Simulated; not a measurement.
# How long does r²SCAN take for GaBSiH3Cl?

GaBSiH3Cl has 7 atoms, and is taken here as neutral and with spin multiplicity 1. A run at the r²SCAN-D4/def2-SVP level (97 basis functions) took 2.7 s, on 1 thread of an Intel Xeon Platinum 8259CL (Cascade Lake).

Neighbour distances: Ga–Cl 2.18 Å, Ga–Si 2.65 Å, B–Si 1.98 Å, B–H 1.19 to 1.21 Å. Single points, run with an electronic-structure code. Hardware for each run: 1 thread of an Intel Xeon Platinum 8259CL (Cascade Lake).

| Method | Basis | Energy (hartree) | HOMO–LUMO gap (eV) | Wall time | Notes |
| --- | --- | --- | --- | --- | --- |
| r²SCAN-D4 | def2-SVP (97 functions) | −2700.56721 | 1.06 | 2.7 s | no search from other starts |
| HF | STO-3G (44 functions) | −2667.08944 | – | 2.0 s |  |

No ratio is drawn from the two times, since the runs differ in settings.

The r²SCAN-D4/def2-SVP run was launched with `dft run input.yaml --threads 1 --pin off --max-ram 2610MiB --events-out events.jsonl --progress --plain --runs-dir runs`.

Each time is the wall time of a single run on a host shared with other jobs, which makes it rough. The program was a development build of December 2026, and later builds may differ in speed. Unless noted, its times include a search for a lower state from other starts. Results belong to these settings; their convergence is not shown here.
